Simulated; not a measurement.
# What PBE and PBE0 cost for C4La

C4La has 5 atoms, and is taken here as neutral and with spin multiplicity 4, which need not be its ground state. A run at the PBE0-D4/def2-TZVP level (164 basis functions) needed 8.5 s, on 4 threads of an Arm Neoverse V2, building on an earlier run. Every run below took under a minute.

Neighbour distances: La–C 2.53 to 2.57 Å, C–C 1.33 to 1.34 Å. Single points, run with an electronic-structure code. Settings: def2-TZVP (164 functions); unrestricted; no search from other starts; core potential; started from an earlier run. Each one ran with 4 threads of an Arm Neoverse V2.

| Method | Energy (hartree) | Wall time |
| --- | --- | --- |
| PBE-D4 | −183.62272 | 3.1 s |
| revPBE-D4 | −183.81621 | 3.0 s |
| B97M-V | −183.80648 | 15 s |
| r²SCAN-D4 | −183.72004 | 8.5 s |
| PBE0-D4 | −183.59503 | 8.5 s |

No ratio to PBE-D4 is drawn for B97M-V, r²SCAN-D4 or PBE0-D4, because of a start from an earlier run.

The PBE0-D4 run was launched with `dft run in.yaml --threads 4 --pin off --events-out ev --progress --plain --max-ram 4787MiB`.

Each time is the wall time of a single run on a shared host, where other jobs can slow it. The program was a development build of December 2026, and later builds may differ in speed. The results hold for the settings shown, and need not be converged.
